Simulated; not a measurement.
# C5H8SeSi at 3 levels of theory: results, times and hardware

C5H8SeSi (SMILES Cc1c[se]cc1[SiH3]) has 15 atoms, and is taken here as neutral and with spin multiplicity 1. A run at the CCSD(T)/def2-SVP level (160 basis functions) took 2.3 min, on 2 threads of an Intel Xeon at 2.5 GHz (Skylake/Cascade Lake). Every run below took under five minutes.

Neighbour distances include: C–Se 1.87 Å, Si–C 1.87 Å, C–C 1.37 to 1.50 Å, Si–H 1.49 Å. Single points, run with an electronic-structure code. Each one ran with 2 threads of an Intel Xeon at 2.5 GHz (Skylake/Cascade Lake).

| Method | Basis | Energy (hartree) | Correlation energy (hartree) | Wall time | Notes |
| --- | --- | --- | --- | --- | --- |
| MP2 | def2-TZVPP (357 functions) | −2884.04444 | −1.21595 | 58 s | 19 frozen orbitals |
| CCSD(T) | def2-SVP (160 functions) | −2883.32053 | −1.10415 | 2.3 min | 19 frozen orbitals |

No ratio is drawn from the two times, since the runs differ in settings.

Another geometry was used too. Neighbour distances include: C–Se 1.86 Å, Si–C 1.88 Å, C–C 1.36 to 1.49 Å, Si–H 1.46 to 1.47 Å. Single point, run with an electronic-structure code. Settings: def2-SVP (160 functions); no search from other starts. r²SCAN-D4 took 9.3 s on 2 threads of an Intel Xeon at 2.5 GHz (Skylake/Cascade Lake). Result: energy −2885.70115 hartree, HOMO–LUMO gap 4.58 eV.

The CCSD(T)/def2-SVP run was launched with `dft run input.yaml --threads 2 --pin off --max-ram 5220MiB --events-out events.jsonl --progress --plain --runs-dir runs`.

Each time is the wall time of a single run on a shared host, where other jobs can slow it. The program was a development build of December 2026, and later builds may differ in speed. Unless noted, its times include a search for a lower state from other starts. Results belong to these settings; their convergence is not shown here.
